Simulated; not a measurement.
# C3H10AuP at 8 levels of theory: results, times and hardware

C3H10AuP has 15 atoms, and is taken here as neutral and with spin multiplicity 1. A run at the CCSD(T)/def2-SVP level (142 basis functions) needed 39 s, on 4 threads of an Arm Neoverse V1, building on an earlier run. Every run below took under a minute.

Neighbour distances: Au–P 2.35 Å, C–P 1.83 Å, Au–H 1.62 Å, C–H 1.10 Å. Single points, run with an electronic-structure code. Settings: no search from other starts; core potential; started from an earlier run. Each run used 4 threads of an Arm Neoverse V1.

| Method | Basis | Energy (hartree) | Correlation energy (hartree) | HOMO–LUMO gap (eV) | Dipole (D) | Wall time | Notes |
| --- | --- | --- | --- | --- | --- | --- | --- |
| PBE-D4 | def2-TZVP (230 functions) | −597.25774 | – | 4.64 | 6.18 | 3.3 s | also forces |
| r²SCAN-D4 | def2-TZVP (230 functions) | −597.50067 | – | 5.14 | – | 6.0 s |  |
| B3LYP-D4 | def2-TZVP (230 functions) | −597.63826 | – | 5.95 | – | 3.9 s |  |
| CAM-B3LYP-D4 | def2-TZVP (230 functions) | −597.43260 | – | 8.39 | – | 4.4 s |  |
| PBE0-D4 | def2-TZVP (230 functions) | −597.26410 | – | 6.32 | – | 4.0 s |  |
| PBE-QIDH | def2-TZVP (230 functions) | −596.95515 | – | – | – | 7.5 s | 8 frozen orbitals |
| MP2 | def2-TZVP (230 functions) | −596.18584 | −1.14067 | – | – | 3.5 s | 8 frozen orbitals |
| CCSD(T) | def2-SVP (142 functions) | −595.80488 | −1.02212 | – | – | 39 s | 8 frozen orbitals |

No ratio to PBE-D4/def2-TZVP is drawn for the higher levels, since the runs differ in settings.

The CCSD(T)/def2-SVP run was launched with `dft run in.yaml --threads 4 --pin off --events-out ev --progress --plain --max-ram 4787MiB`.

Each time is the wall time of a single run on a shared host, where other jobs can slow it. The program was a development build of December 2026, and later builds may differ in speed. The results hold for the settings shown, and need not be converged.
